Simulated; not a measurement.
# The cost of calculations on Pd16H

The system is a supercell of composition Pd16H. A relaxation of the atoms at the r²SCAN level (17 atoms, 4×4×4 shifted k mesh) needed 1.9 min, on 8 threads of an Intel Xeon 6975P-C (Granite Rapids). Every run below took under five minutes.

Starting cell: 17 atoms, edges of 6.768 Å, angles of 109.5°, 14.04 Å³ per atom. Relaxation of the atoms, run with an electronic-structure code. Further output: fields on a grid. Settings: plane waves to 500 eV with PAW; a 4×4×4 shifted k mesh; no spin polarisation. r²SCAN took 1.9 min on 8 threads of an Intel Xeon 6975P-C (Granite Rapids). Result: no gap.

Another structure of this composition, at the start: 17 atoms, edges of 6.828 Å, angles of 109.5°, 14.42 Å³ per atom. Relaxation of the atoms, run with an electronic-structure code. Further output: fields on a grid. Settings: plane waves to 420 eV with PAW; a 4×4×4 shifted k mesh; no spin polarisation. PBE took 1.9 min on 8 threads of an Intel Xeon at 2.7 GHz. Result: no gap.

The r²SCAN run was launched with `dft run input.yaml --threads 8 --pin off --max-ram 20480MiB --backend cpu --events-out ev --progress --plain --runs-dir out`.

Each time is the wall time of a single run on a host shared with other jobs, which makes it rough. The times of the program are those of a development build of December 2026. Results belong to these settings; their convergence is not shown here.
